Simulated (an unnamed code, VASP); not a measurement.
# Timings for BePbBr6: r²SCAN

The system is a crystal of composition BePbBr6. A relaxation of cell and atoms at the r²SCAN+rVV10 level (8 atoms, 4×4×4 k mesh) finished in 43 s in the unnamed code, on 4 threads of an Arm Neoverse V2.

Starting cell: 8 atoms, space group R-3m, edges of 6.464 Å, angles of 88.3°, 33.71 Å³ per atom. Relaxation of cell and atoms, computed with the unnamed code. Settings: plane waves to 500 eV with PAW; a 4×4×4 k mesh; no spin polarisation. r²SCAN+rVV10 took 43 s on 4 threads of an Arm Neoverse V2. Result: relaxed volume 32.97 Å³/atom, gap 0.77 eV.

The cell is the same as at the start above. Single point with forces and stress, run with VASP 6.6.1. Settings: plane waves to 520 eV with PAW (Be, Br, Pb_d); a 4×4×4 k mesh; no spin polarisation; PBEsol. Result: gap 0.37 eV, pressure 0.0 GPa.

The r²SCAN+rVV10 run was launched with `dft run input.yaml --threads 4 --pin off --max-ram 4608MiB --backend cpu --events-out ev --progress --plain --runs-dir out`.

Each time is the wall time of a single run on a host shared with other jobs, which makes it rough. The times of the unnamed code are those of a development build of December 2026. Gaps are read on the k mesh, which can miss the band edges. Results belong to these settings; their convergence is not shown here.
